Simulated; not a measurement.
# How long does CCSD(T) take for CH3BClF?

CH3BClF (SMILES FBCCl) has 7 atoms, and is taken here as neutral and with spin multiplicity 1. A run at the CCSD(T)/def2-TZVPP level (177 basis functions) took 43 s, on 2 threads of an Arm Neoverse V2.

Neighbour distances include: C–Cl 1.78 Å, B–F 1.32 Å, B–C 1.57 Å, C–H 1.09 Å. Single points, computed with an electronic-structure code. Settings: def2-TZVPP (177 functions). Each run used 2 threads of an Arm Neoverse V2.

| Method | Energy (hartree) | Correlation energy (hartree) | HOMO–LUMO gap (eV) | Wall time | Notes |
| --- | --- | --- | --- | --- | --- |
| PBE-D4 | −624.55587 | – | – | 1.6 s |  |
| r²SCAN-D4 | −624.82063 | – | – | 3.5 s |  |
| B3LYP-D4 | −624.96540 | – | – | 2.4 s |  |
| PBE0-D4 | −624.60601 | – | 7.31 | 2.3 s |  |
| ωB97M-V | −624.85405 | – | – | 7.0 s |  |
| CCSD(T) | −624.14156 | −0.76758 | – | 43 s | 8 frozen orbitals |

With matching settings and hardware, r²SCAN-D4 took about 2.2 times as long as PBE-D4, ωB97M-V about 4.4 times and CCSD(T) about 27 times.

The CCSD(T) run was launched with `dft run in.yaml --threads 2 --pin off --events-out ev --progress --plain --max-ram 4352MiB`.

Each time is the wall time of a single run on a host shared with other jobs, which makes it rough. The times of the program are those of a development build of December 2026. Unless noted, its times include a search for a lower state from other starts. The results hold for the settings shown, and need not be converged.
